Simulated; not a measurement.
# What PBE and CCSD(T) cost for Se2S

Se2S has 3 atoms, and is taken here with a charge of +1 and with spin multiplicity 4, which need not be its ground state. A run at the CCSD(T)/def2-TZVPP level (138 basis functions) needed 25 s, on 4 threads of an Arm Neoverse V1, building on an earlier run.

Neighbour distances: Se–Se 2.30 Å, Se–S 2.13 to 2.81 Å. Single points, run with an electronic-structure code. Settings: unrestricted; no search from other starts; started from an earlier run. Hardware for each run: 4 threads of an Arm Neoverse V1.

| Method | Basis | Energy (hartree) | Correlation energy (hartree) | Wall time | Notes |
| --- | --- | --- | --- | --- | --- |
| PBE-D4 | def2-TZVP (133 functions) | −5200.10452 | – | 1.8 s |  |
| r²SCAN-D4 | def2-TZVP (133 functions) | −5200.93041 | – | 5.0 s |  |
| HF | def2-TZVP (133 functions) | −5196.92977 | – | 2.3 s |  |
| PBE0-D4 | def2-TZVP (133 functions) | −5200.27426 | – | 3.3 s |  |
| ωB97M-V | def2-TZVP (133 functions) | −5200.67963 | – | 11 s |  |
| ωB97X-V | def2-TZVP (133 functions) | −5200.45303 | – | 10 s |  |
| B2PLYP | def2-TZVP (133 functions) | −5200.09208 | – | 4.3 s | 23 frozen orbitals |
| MP2 | def2-TZVP (133 functions) | −5197.56868 | −0.63891 | 2.6 s | 23 frozen orbitals |
| RPA@PBE | def2-TZVP (133 functions) | −5197.88100 | −1.01020 | 2.7 s | 23 frozen orbitals |
| CCSD(T) | def2-TZVPP (138 functions) | −5197.62746 | −0.69762 | 25 s | 23 frozen orbitals |

No ratio to PBE-D4/def2-TZVP is drawn for the higher levels, because of different settings or a start from an earlier run.

The CCSD(T)/def2-TZVPP run was launched with `dft run in.yaml --threads 4 --pin off --events-out ev --progress --plain --max-ram 3916MiB`.

Times are wall-clock times, each measured once on a host shared with other jobs, which makes it rough. The program was a development build of December 2026, and later builds may differ in speed. Results belong to these settings; their convergence is not shown here.
